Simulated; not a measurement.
# How long does HSE06 take for InC62?

The system is a supercell of composition InC62 with a charge of −1 per cell. A run at the HSE06 level (63 atoms, 1×1×1 shifted k mesh) needed 15 s, on one NVIDIA GB300 GPU and 8 threads of an Arm Neoverse V2.

Cell: 63 atoms, edges of 7.108 Å, angles of 90°, 5.70 Å³ per atom. Single point with forces, populations and analysis of states, computed with an electronic-structure code. Settings: plane waves to 420 eV with PAW; a 1×1×1 shifted k mesh; no spin polarisation; symmetry off. HSE06 took 15 s on one NVIDIA GB300 GPU and 8 threads of an Arm Neoverse V2. Result: largest force 0.140 eV/Å.

At one k point in this cell, the results of HSE06 may be off.

Starting cell: 63 atoms, edges of 7.108 Å, angles of 90°, 5.70 Å³ per atom. Its atoms' positions may differ from those above. Relaxation of the atoms, computed with an electronic-structure code. Further output: populations and fields on a grid. Settings: plane waves to 420 eV with PAW; a 1×1×1 shifted k mesh; no spin polarisation; symmetry off. PBEsol took 7.5 s on one NVIDIA H100 GPU and 4 threads of an AMD EPYC 7R13 (Zen 3). Result: no gap.

The HSE06 run was launched with `dft run in.yaml --threads 8 --pin off --max-ram 76000MiB --runs-dir r --events-out ev --progress --plain --backend cuda --devices 0,`.

Each time is the wall time of a single run on a shared host, where other jobs can slow it. Other jobs may have used the GPU too. The program was a development build of December 2026, and later builds may differ in speed. The 1×1×1 mesh is coarse, and a denser one would cost more. The results hold for the settings shown, and need not be converged.
